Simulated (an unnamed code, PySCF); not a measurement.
# What r²SCAN and CCSD(T) cost for C5H7F3S

C5H7F3S (SMILES CC1CC(C(F)(F)F)S1) has 16 atoms, and is taken here as neutral and with spin multiplicity 1. A run at the CCSD(T)/def2-SVP level (165 basis functions) finished in 1.7 min in the unnamed code, on 4 threads of an Arm Neoverse V1.

Neighbour distances: C–S 1.83 to 1.85 Å, C–F 1.33 to 1.34 Å, C–C 1.51 to 1.54 Å, C–H 1.10 Å. Single points, run with the unnamed code. Hardware for each run: 4 threads of an Arm Neoverse V1.

| Method | Basis | Energy (hartree) | Correlation energy (hartree) | Wall time | Notes |
| --- | --- | --- | --- | --- | --- |
| MP2 | def2-TZVPP (388 functions) | −891.22737 | −1.75028 | 17 s | 13 frozen orbitals |
| CCSD(T) | def2-SVP (165 functions) | −890.22075 | −1.46923 | 1.7 min | 13 frozen orbitals |

No ratio is drawn from the two times, since the runs differ in settings.

Neighbour distances: C–S 1.83 to 1.85 Å, C–F 1.33 to 1.34 Å, C–C 1.51 to 1.54 Å, C–H 1.10 Å. NMR calculation, run with PySCF 2.14.0 (with in-house routines). Settings: pcSseg-1 (195 functions); density fitting; continuum solvent, chloroform; ωB97X-D. Result: mean C shielding 130.8 ppm, mean H shielding 28.97 ppm, HOMO–LUMO gap 10.48 eV.

Another geometry was used too. Neighbour distances: C–S 1.83 to 1.85 Å, C–F 1.34 to 1.35 Å, C–C 1.51 to 1.54 Å, C–H 1.09 Å. Single point, computed with the unnamed code. Settings: def2-SVP (165 functions); no search from other starts. r²SCAN-D4 took 2.5 s on 4 threads of an Arm Neoverse V1. Result: energy −891.70559 hartree.

The CCSD(T)/def2-SVP run was launched with `dft run input.yaml --threads 4 --pin off --max-ram 7830MiB --events-out events.jsonl --progress --plain --runs-dir runs`.

Times are wall-clock times, each measured once on a host shared with other jobs, which makes it rough. The times of the unnamed code are those of a development build of December 2026. Unless noted, its times include a search for a lower state from other starts. The results hold for the settings shown, and need not be converged.
